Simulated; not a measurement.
# AlH2SeF3: results and run times by method

AlH2SeF3 (SMILES F[SeH+][AlH-]([F])[F]) has 7 atoms, and is taken here as neutral and with spin multiplicity 1. A run at the CCSD(T)/def2-SVP level (102 basis functions) needed 12 s, on 2 threads of an Arm Neoverse V1. Every run below took under a minute.

Neighbour distances include: Al–Se 2.58 Å, Se–F 1.76 Å, Al–F 1.66 to 1.71 Å, Se–H 1.48 Å. Single points, computed with an electronic-structure code. Each one ran with 2 threads of an Arm Neoverse V1.
- MP2 (def2-TZVPP, 211 functions; 17 frozen orbitals): 5.4 s; energy −2942.63182 hartree, correlation energy −1.11892 hartree
- CCSD(T) (def2-SVP, 102 functions; 17 frozen orbitals): 12 s; energy −2941.63949 hartree, correlation energy −0.90314 hartree

No ratio is drawn from the two times, since the runs differ in settings.

Another geometry was used too. Neighbour distances include: Al–Se 2.51 Å, Se–F 1.83 Å, Al–F 1.64 to 1.65 Å, Se–H 1.45 Å. Single point, run with an electronic-structure code. Settings: def2-SVP (102 functions); no search from other starts. r²SCAN-D4 took 2.1 s on 2 threads of an Arm Neoverse V1. Result: energy −2944.06098 hartree, HOMO–LUMO gap 3.50 eV.

The CCSD(T)/def2-SVP run was launched with `dft run input.yaml --threads 2 --pin off --max-ram 5220MiB --events-out events.jsonl --progress --plain --runs-dir runs`.

Each time is the wall time of a single run on a shared host, where other jobs can slow it. The program was a development build of December 2026, and later builds may differ in speed. Unless noted, its times include a search for a lower state from other starts. Results belong to these settings; their convergence is not shown here.
